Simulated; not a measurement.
# The cost of calculations on CH2SiSn

CH2SiSn (SMILES C#[Si][SnH]) has 5 atoms, and is taken here as neutral and with spin multiplicity 3, which need not be its ground state. A run at the r²SCAN-D4/def2-SVP level (68 basis functions) needed 8.4 s, on 1 thread of an Arm Neoverse N1. Every run below took under a minute.

Neighbour distances: Sn–Si 2.48 Å, Si–C 1.76 Å, Sn–H 1.83 Å, C–H 1.08 Å. Single points, computed with an electronic-structure code. Settings: unrestricted. Hardware for each run: 1 thread of an Arm Neoverse N1.

| Method | Basis | Energy (hartree) | Wall time | Notes |
| --- | --- | --- | --- | --- |
| r²SCAN-D4 | def2-SVP (68 functions) | −542.83385 | 8.4 s | no search from other starts; core potential |
| HF | STO-3G (43 functions) | −6287.24089 | 11 s |  |

No cost ratio is given, since the runs differ in settings. ⟨S²⟩ of the unrestricted determinant reaches 3.31, against 2.00 for a pure spin state.

The r²SCAN-D4/def2-SVP run was launched with `dft run input.yaml --threads 1 --pin off --max-ram 2610MiB --events-out events.jsonl --progress --plain --runs-dir runs`.

Times are wall-clock times, each measured once on a shared host, where other jobs can slow it. The times of the program are those of a development build of December 2026. Unless noted, its times include a search for a lower state from other starts. The results hold for the settings shown, and need not be converged.
